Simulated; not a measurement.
How long does CCSDT(Q) take for GaP2H?

GaP2H has 4 atoms, and is taken here as neutral and with spin multiplicity 1. A run at the CCSDT(Q)/cc-pVDZ level (68 basis functions) took 16 s, on 1 thread of an Arm Neoverse V2.

Neighbour distances: Ga–P 2.53 to 2.60 Å, P–P 2.01 Å, P–H 1.43 Å. Single points, run with an electronic-structure code. Settings: cc-pVDZ (68 functions). Hardware for each run: 1 thread of an Arm Neoverse V2.

Method    Energy (hartree)  Correlation energy (hartree)  Wall time  Notes
BLYP      −2608.19313       –                             9.5 s      unrestricted
PBE       −2607.51845       –                             9.5 s      unrestricted
r²SCAN    −2608.05070       –                             15 s       unrestricted
HF        −2605.26033       –                             6.0 s      unrestricted
B3LYP     −2608.20466       –                             5.0 s      unrestricted
PBE0      −2607.60877       –                             5.0 s      unrestricted
ωB97M-V   −2607.97698       –                             19 s       unrestricted
B2PLYP    −2607.43804       –                             7.5 s      24 frozen orbitals; unrestricted
MP2       −2605.52680       −0.26647                      4.1 s      24 frozen orbitals; unrestricted
RPA@PBE   −2605.71210       −0.49073                      14 s       24 frozen orbitals; unrestricted
BCCD      −2605.57251       −0.31218                      18 s       24 frozen orbitals; unrestricted
CCSD(T)   −2605.58901       −0.33034                      1.9 s      24 frozen orbitals
CCSDT(Q)  −2605.59168       −0.33301                      16 s       24 frozen orbitals

At the same numerical settings on the same kind of machine, CCSDT(Q) took about 8.3 times as long as CCSD(T). ⟨S²⟩ of the unrestricted determinant reaches 0.27, against 0.00 for a pure spin state. CCSDT(Q) lies 2.67 millihartree below CCSD(T). The T1 diagnostic reaches 0.076, so coupled cluster is less dependable here than usual.

Another geometry was used too. Neighbour distances: Ga–P 2.53 to 2.64 Å, P–P 1.96 Å, P–H 1.42 Å. The geometry need not be a minimum. Single points, computed with an electronic-structure code. Each one ran with 1 thread of an Arm Neoverse V2.

Method          Basis                   Energy (hartree)  Wall time  Notes
PBE             cc-pVDZ (68 functions)  −2607.51430       3.9 s      unrestricted
SC-NEVPT2(2,2)  STO-3G (37 functions)   −2575.29592       5.5 s      frozen core

No ratio is drawn from the two times, since the runs differ in settings.

The CCSDT(Q)/cc-pVDZ run was launched with:
    dft run in.yaml --threads 1 --pin off --events-out ev --progress --plain --max-ram 2393MiB

Each time is the wall time of a single run on a shared host, where other jobs can slow it. The program was a development build of December 2026, and later builds may differ in speed. Unless noted, its times include a search for a lower state from other starts. Results belong to these settings; their convergence is not shown here.
